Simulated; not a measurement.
# How long does CCSD(T) take for C4H3FN2S?

C4H3FN2S (SMILES Fc1cc(S)cnn1) has 11 atoms, and is taken here as neutral and with spin multiplicity 1. A run at the CCSD(T)/def2-SVP level (131 basis functions) needed 18 s, on 4 threads of an Arm Neoverse V2. Every run below took under a minute.

Neighbour distances include: C–S 1.76 Å, C–F 1.34 Å, N–N 1.34 Å, C–N 1.33 Å. Single points, run with an electronic-structure code. Hardware for each run: 4 threads of an Arm Neoverse V2.
- MP2 (def2-TZVPP, 301 functions; 12 frozen orbitals): 7.5 s; energy −760.61427 hartree, correlation energy −1.43622 hartree
- CCSD(T) (def2-SVP, 131 functions; 12 frozen orbitals): 18 s; energy −759.84470 hartree, correlation energy −1.22950 hartree

No ratio is drawn from the two times, since the runs differ in settings.

Another geometry was used too. Neighbour distances include: C–S 1.75 Å, C–F 1.33 Å, N–N 1.30 Å, C–N 1.31 Å. Single point, run with an electronic-structure code. Settings: def2-SVP (131 functions); no search from other starts. r²SCAN-D4 took 1.7 s on 4 threads of an Arm Neoverse V2. Result: energy −761.11267 hartree.

The CCSD(T)/def2-SVP run was launched with `dft run input.yaml --threads 4 --pin off --max-ram 7830MiB --events-out events.jsonl --progress --plain --runs-dir runs`.

Times are wall-clock times, each measured once on a host shared with other jobs, which makes it rough. The program was a development build of December 2026, and later builds may differ in speed. Unless noted, its times include a search for a lower state from other starts. Results belong to these settings; their convergence is not shown here.
